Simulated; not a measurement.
# Timings for C3H3BrN2O: r²SCAN, CCSD(T) and more

C3H3BrN2O (SMILES Nc1cnc(Br)o1) has 10 atoms, and is taken here as neutral and with spin multiplicity 1. A run at the CCSD(T)/def2-SVP level (131 basis functions) took 29 s, on 4 threads of an Arm Neoverse V1. Every run below took under a minute.

Neighbour distances include: C–Br 1.86 Å, C–O 1.36 to 1.37 Å, C–N 1.28 to 1.39 Å, C–C 1.37 Å. Single points, run with an electronic-structure code. Each one ran with 4 threads of an Arm Neoverse V1.

| Method | Basis | Energy (hartree) | Correlation energy (hartree) | Wall time | Notes |
| --- | --- | --- | --- | --- | --- |
| MP2 | def2-TZVPP (276 functions) | −2872.98792 | −1.37942 | 7.5 s | 15 frozen orbitals |
| CCSD(T) | def2-SVP (131 functions) | −2872.13075 | −1.18708 | 29 s | 15 frozen orbitals |

No cost ratio is given, since the runs differ in settings.

Another geometry was used too. Neighbour distances include: C–Br 1.85 Å, C–O 1.35 to 1.36 Å, C–N 1.28 to 1.37 Å, C–C 1.37 Å. Single point, computed with an electronic-structure code. Settings: def2-SVP (131 functions); no search from other starts. r²SCAN-D4 took 2.0 s on 4 threads of an Arm Neoverse V1. Result: energy −2874.28048 hartree.

The CCSD(T)/def2-SVP run was launched with `dft run input.yaml --threads 4 --pin off --max-ram 7830MiB --events-out events.jsonl --progress --plain --runs-dir runs`.

Each time is the wall time of a single run on a host shared with other jobs, which makes it rough. The program was a development build of December 2026, and later builds may differ in speed. Unless noted, its times include a search for a lower state from other starts. The results hold for the settings shown, and need not be converged.
